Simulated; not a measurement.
# Timings for WCl2F4: PBE and r²SCAN

The system is a periodic cell of composition WCl2F4. A run at the r²SCAN level (7 atoms, 6×6×4 k mesh) took 61 s, on 1 thread of an Arm Neoverse V1. Every run below took under five minutes.

Cell: 7 atoms, space group P-1, edges of 6.034, 6.208 and 6.379 Å, angles of 64.7°, 67.7° and 61.9°, 26.54 Å³ per atom. Single points with forces and stress, run with an electronic-structure code. Settings: no spin polarisation. Hardware for each run: 1 thread of an Arm Neoverse V1.

| Method | Basis | k mesh | Gap (eV) | Pressure (GPa) | Largest force (eV/Å) | Wall time |
| --- | --- | --- | --- | --- | --- | --- |
| PBE | PAW, 420 eV | 4×4×4 | 3.00 | 0.0 | 0.004 | 12 s |
| r²SCAN | PAW, 500 eV | 6×6×4 | 3.26 | −1.9 | 0.574 | 61 s |

No cost ratio is given, since the runs differ in settings.

The r²SCAN run was launched with `dft run input.yaml --threads 1 --pin off --max-ram 2560MiB --backend cpu --events-out ev --progress --plain --runs-dir out`.

Each time is the wall time of a single run on a shared host, where other jobs can slow it. The program was a development build of December 2026, and later builds may differ in speed. Gaps are read on the k mesh, which can miss the band edges. Results belong to these settings; their convergence is not shown here.
